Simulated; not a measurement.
# How long does PBE0 take for Ge20H30?

Ge20H30 has 50 atoms, and is taken here as neutral and with spin multiplicity 3, which need not be its ground state. A run at the PBE0-D4/def2-TZVP level (1140 basis functions) needed 77 s, on one NVIDIA H100 GPU and 11 threads of an AMD EPYC 7R13 (Zen 3). Every run below took under five minutes.

Neighbour distances: Ge–Ge 2.45 to 2.46 Å, Ge–H 1.55 to 1.56 Å. Single points, computed with an electronic-structure code. Settings: def2-TZVP (1140 functions); unrestricted; no search from other starts; density fitting. Each run used one NVIDIA H100 GPU and 11 threads of an AMD EPYC 7R13 (Zen 3).
- PBE-D4 (started from an earlier run): 32 s; energy −41552.16438 hartree
- PBE0-D4: 77 s; energy −41553.25361 hartree

No cost ratio is given, since the runs differ in settings.

The PBE0-D4 run was launched with `dft run in.yaml --threads 11 --pin off --events-out ev --progress --plain --max-ram 166912MiB --backend cuda --devices 0, --max-vram 75GiB`.

Times are wall-clock times, each measured once on a shared host, where other jobs can slow it. The times of the program are those of a development build of December 2026. The results hold for the settings shown, and need not be converged.
